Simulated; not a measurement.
# What PBE and PBE0 cost for C8H11BrS

C8H11BrS (SMILES C[S+](C)c1ccccc1.[Br-]) has 21 atoms, and is taken here as neutral and with spin multiplicity 3, which need not be its ground state. A run at the PBE0-D4/def2-TZVP level (399 basis functions) finished in 65 s, on 4 threads of an Arm Neoverse V2.

Neighbour distances: C–S 1.82 to 1.88 Å, C–C 1.40 to 1.41 Å, C–H 1.10 to 1.11 Å. No bond of normal length joins C8H11S and Br, which come within 2.59 Å. Single points, run with an electronic-structure code. Settings: def2-TZVP (399 functions); unrestricted; no search from other starts. Each one ran with 4 threads of an Arm Neoverse V2.
- PBE-D4 (started from an earlier run): 26 s; energy −3282.83413 hartree
- PBE0-D4: 65 s; energy −3282.97241 hartree

No cost ratio is given, since the runs differ in settings.

The PBE0-D4 run was launched with `dft run in.yaml --threads 4 --pin off --events-out ev --progress --plain --max-ram 6963MiB`.

Times are wall-clock times, each measured once on a shared host, where other jobs can slow it. The program was a development build of December 2026, and later builds may differ in speed. The results hold for the settings shown, and need not be converged.
